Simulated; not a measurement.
What r²SCAN and CCSD(T) cost for ZnSiPH2

ZnSiPH2 has 5 atoms, and is taken here with a charge of +1 and with spin multiplicity 1. A run at the CCSD(T)/def2-TZVP level (134 basis functions) finished in 83 s, on 1 thread of an AMD EPYC (Zen 3). Every run below took under five minutes.

Neighbour distances: Zn–Si 2.47 Å, Si–P 2.09 Å, P–H 1.41 Å, Si–H 1.48 Å. Single points, run with an electronic-structure code. Each one ran with 1 thread of an AMD EPYC (Zen 3).

Method     Basis                    Energy (hartree)  Wall time  Notes
r²SCAN-D4  def2-SVP (77 functions)  −2410.59367       4.2 s      no search from other starts
HF         STO-3G (38 functions)    −2380.71828       4.5 s

No ratio is drawn from the two times, since the runs differ in settings.

Another geometry was used too. Neighbour distances: Zn–Si 2.35 Å, Si–P 2.08 Å, P–H 1.43 Å, Si–H 1.48 Å. Single point, computed with an electronic-structure code. Settings: def2-TZVP (134 functions). CCSD(T) (15 frozen orbitals) took 83 s on 1 thread of an AMD EPYC (Zen 3). Result: energy −2409.23232 hartree, correlation energy −0.88051 hartree.

The CCSD(T)/def2-TZVP run was launched with:
    dft run input.yaml --threads 1 --pin off --max-ram 2610MiB --events-out events.jsonl --progress --plain --runs-dir runs

Each time is the wall time of a single run on a shared host, where other jobs can slow it. The program was a development build of December 2026, and later builds may differ in speed. Unless noted, its times include a search for a lower state from other starts. The results hold for the settings shown, and need not be converged.
